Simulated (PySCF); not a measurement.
# How long does B3LYP take for C2H13AlN2Si?

C2H13AlN2Si (SMILES C[NH][AlH-]([NH3+])[CH2][SiH3]) has 19 atoms, and is taken here as neutral and with spin multiplicity 1. An NMR calculation at the B3LYP/6-311G** level (202 basis functions) took 73 s in PySCF, on 1 thread of an Intel Xeon Platinum 8259CL (Cascade Lake). Every run below took under five minutes.

Neighbour distances include: Al–N 1.80 to 2.07 Å, Si–C 1.89 Å, Al–C 2.02 Å, C–N 1.46 Å. NMR calculations with field gradients, computed with PySCF 2.14.0 (with in-house routines). Settings: density fitting. Each run used 1 thread of an Intel Xeon Platinum 8259CL (Cascade Lake).
- B3LYP (6-311G**, 202 functions; also a triplet excitation): 73 s; mean C shielding 177.2 ppm, mean H shielding 29.98 ppm, HOMO–LUMO gap 4.87 eV
- PBE0 (pcSseg-1, 181 functions; also fields on a grid): 81 s; mean C shielding 179.7 ppm, mean H shielding 29.52 ppm, HOMO–LUMO gap 5.68 eV

No ratio is drawn from the two times, since the runs differ in settings.

Each time is the wall time of a single run on a host shared with other jobs, which makes it rough. The results hold for the settings shown, and need not be converged.
